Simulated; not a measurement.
# How long does r²SCAN take for CH7B2N?

CH7B2N has 11 atoms, and is taken here with a charge of +1 and with spin multiplicity 2. A run at the r²SCAN-D4/def2-SVP level (91 basis functions) finished in 2.5 s, on 2 threads of an Intel Xeon Platinum 8259CL (Cascade Lake). Every run below took under ten seconds.

Neighbour distances include: C–N 1.43 Å, B–N 1.55 Å, B–C 1.52 to 1.69 Å, N–H 1.02 Å. Single points, run with an electronic-structure code. Settings: unrestricted. Hardware for each run: 2 threads of an Intel Xeon Platinum 8259CL (Cascade Lake).

| Method | Basis | Energy (hartree) | Wall time | Notes |
| --- | --- | --- | --- | --- |
| r²SCAN-D4 | def2-SVP (91 functions) | −146.20073 | 2.5 s | no search from other starts |
| HF | STO-3G (27 functions) | −143.69734 | 0.26 s |  |

No cost ratio is given, since the runs differ in settings.

The r²SCAN-D4/def2-SVP run was launched with `dft run input.yaml --threads 2 --pin off --max-ram 4350MiB --events-out events.jsonl --progress --plain --runs-dir runs`.

Each time is the wall time of a single run on a shared host, where other jobs can slow it. The times of the program are those of a development build of December 2026. Unless noted, its times include a search for a lower state from other starts. The results hold for the settings shown, and need not be converged.
